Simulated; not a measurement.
# BSi3H9S: results and run times by method

BSi3H9S (SMILES B[SiH]([SiH3])[SiH2]S) has 14 atoms, and is taken here as neutral and with spin multiplicity 1. A run at the CCSD(T)/def2-SVP level (131 basis functions) finished in 8.7 s, on 2 threads of an Intel Xeon 6975P-C (Granite Rapids).

Neighbour distances include: Si–S 2.16 Å, Si–Si 2.35 to 2.36 Å, B–Si 1.99 Å, S–H 1.35 Å. Single points, run with an electronic-structure code. Hardware for each run: 2 threads of an Intel Xeon 6975P-C (Granite Rapids).

| Method | Basis | Energy (hartree) | Correlation energy (hartree) | Wall time | Notes |
| --- | --- | --- | --- | --- | --- |
| MP2 | def2-TZVPP (325 functions) | −1294.95261 | −0.65573 | 10 s | 21 frozen orbitals |
| CCSD(T) | def2-SVP (131 functions) | −1294.44881 | −0.62511 | 8.7 s | 21 frozen orbitals |

No ratio is drawn from the two times, since the runs differ in settings.

Another geometry was used too. Neighbour distances include: Si–S 2.16 Å, Si–Si 2.34 to 2.35 Å, B–Si 1.93 Å, S–H 1.32 Å. Single point, run with an electronic-structure code. Settings: def2-SVP (131 functions); no search from other starts. r²SCAN-D4 took 1.6 s on 2 threads of an Intel Xeon 6975P-C (Granite Rapids). Result: energy −1296.36535 hartree, HOMO–LUMO gap 2.77 eV.

The CCSD(T)/def2-SVP run was launched with `dft run input.yaml --threads 2 --pin off --max-ram 5220MiB --events-out events.jsonl --progress --plain --runs-dir runs`.

Times are wall-clock times, each measured once on a host shared with other jobs, which makes it rough. The times of the program are those of a development build of December 2026. Unless noted, its times include a search for a lower state from other starts. Results belong to these settings; their convergence is not shown here.
